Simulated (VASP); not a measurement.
# How long does r²SCAN take for MgAl3?

The system is a crystal of composition MgAl3. A run at the r²SCAN level (4 atoms, 8×8×8 k mesh) finished in 1.7 min in VASP, with 1 MPI rank on an Intel Xeon 6975P-C (Granite Rapids). Every run below took under ten minutes.

Cell: 4 atoms, space group I4/mmm, edges of 5.034 Å, angles of 132.1°, 132.1° and 70.1°, 17.24 Å³ per atom. Single points with forces and stress, computed with VASP 6.6.1. Settings: plane waves to 520 eV with PAW (Al, Mg); no spin polarisation.
- PBEsol (9×9×9 mesh): 70 s with 1 MPI rank on an Intel Xeon Platinum 8375C (Ice Lake); no gap, pressure 1.0 GPa
- r²SCAN (8×8×8 mesh; also fields on a grid): 1.7 min with 1 MPI rank on an Intel Xeon 6975P-C (Granite Rapids); no gap, pressure 0.1 GPa

No ratio is drawn from the two times, since the runs differ in hardware and settings. The time of r²SCAN includes a first step with PBE, which took 20 s.

Starting cell: 4 atoms, space group I4/mmm, edges of 3.860, 3.860 and 5.085 Å, angles of 67.7°, 67.7° and 90°, 15.98 Å³ per atom. Relaxation of cell and atoms, run with VASP 6.6.1. Settings: plane waves to 600 eV with PAW (Al, Mg); an 8×8×8 k mesh; no spin polarisation. r²SCAN took 5.8 min with 1 MPI rank on an Intel Xeon Platinum 8488C (Sapphire Rapids). Result: relaxed volume 17.25 Å³/atom, no gap.

The time of r²SCAN includes a first step with PBE, which took 17 s.

Each step of the r²SCAN (single point) run was launched with `mpirun -np 1 vasp_std > vasp.out`.

Times are wall-clock times, each measured once on a shared host, where other jobs can slow it. The results hold for the settings shown, and need not be converged.
